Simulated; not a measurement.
# The cost of calculations on C21H18N2S3

C21H18N2S3 (SMILES CN(C)c1ccc(C=Cc2ccc(C=Cc3ccc(C=CC#N)s3)s2)s1) has 44 atoms, and is taken here as neutral and with spin multiplicity 3, which need not be its ground state. A run at the PBE0-D4/def2-TZVP level (932 basis functions) finished in 32 s, on one NVIDIA H100 GPU and 2 threads of an AMD EPYC 7R13 (Zen 3). Every run below took under a minute.

Neighbour distances: C–S 1.75 to 1.77 Å, C–N 1.18 to 1.45 Å, C–C 1.37 to 1.44 Å, C–H 1.10 to 1.12 Å. Single points, run with an electronic-structure code. Settings: def2-TZVP (932 functions); unrestricted; no search from other starts; density fitting. Each one ran with one NVIDIA H100 GPU and 2 threads of an AMD EPYC 7R13 (Zen 3).
- PBE-D4 (started from an earlier run): 17 s; energy −2113.80469 hartree
- PBE0-D4: 32 s; energy −2113.93267 hartree

No ratio is drawn from the two times, since the runs differ in settings.

The PBE0-D4 run was launched with `dft run in.yaml --threads 2 --pin off --events-out ev --progress --plain --max-ram 32768MiB --backend cuda --devices 0, --max-vram 18GiB`.

Times are wall-clock times, each measured once on a shared host, where other jobs can slow it. Other jobs may have used the GPU too. The program was a development build of December 2026, and later builds may differ in speed. The results hold for the settings shown, and need not be converged.
